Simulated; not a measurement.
# What PBE and HSE06 cost for LaPt

The system is a crystal of composition LaPt. A run at the HSE06 level (4 atoms, 6×6×4 k mesh) finished in 65 s, on 4 threads of an Intel Xeon 6975P-C (Granite Rapids). Every run below took under ten minutes.

Cell: 4 atoms, space group Cmcm, edges of 5.829, 5.829 and 4.503 Å, angles of 90°, 90° and 140.5°, 24.33 Å³ per atom. Single points with forces and stress, run with an electronic-structure code. Settings: no spin polarisation.

| Method | Basis | k mesh | Gap (eV) | Pressure (GPa) | Largest force (eV/Å) | Wall time | Hardware |
| --- | --- | --- | --- | --- | --- | --- | --- |
| PBEsol | PAW (an earlier set), 420 eV | 4×4×4 | none | 0.7 | 0.033 | 2.4 s | 2 threads, Intel Xeon at 2.3 GHz |
| r²SCAN | PAW (an earlier set), 500 eV | 12×12×10 | none | 3.8 | 0.085 | 45 s | 2 threads, Intel Xeon Platinum 8559C (Emerald Rapids) |
| HSE06 | PAW (an earlier set), 420 eV | 6×6×4 | none | 3.9 | 0.064 | 65 s | 4 threads, Intel Xeon 6975P-C (Granite Rapids) |

No ratio to PBEsol is drawn for r²SCAN or HSE06, since the runs differ in hardware and settings.

Starting cell: 4 atoms, space group Cmcm, edges of 5.928, 5.928 and 4.546 Å, angles of 90°, 90° and 140.7°, 25.29 Å³ per atom. Relaxations of cell and atoms, run with an electronic-structure code. Settings: a 12×12×10 k mesh; no spin polarisation.

| Method | Basis | Relaxed volume (Å³/atom) | Gap (eV) | Wall time | Hardware |
| --- | --- | --- | --- | --- | --- |
| PBE | PAW (an earlier set), 420 eV | 25.57 | none | 2.2 min | 2 threads, Intel Xeon Platinum 8559C (Emerald Rapids) |
| r²SCAN | PAW, 500 eV | 25.29 | none | 8.2 min | 1 thread, Arm Neoverse V1 |

No cost ratio is given, since the runs differ in hardware and settings.

The HSE06 run was launched with `dft run input.yaml --threads 4 --pin off --max-ram 10240MiB --backend cpu --events-out ev --progress --plain --runs-dir out`.

Times are wall-clock times, each measured once on a host shared with other jobs, which makes it rough. The program was a development build of December 2026, and later builds may differ in speed. Results belong to these settings; their convergence is not shown here.
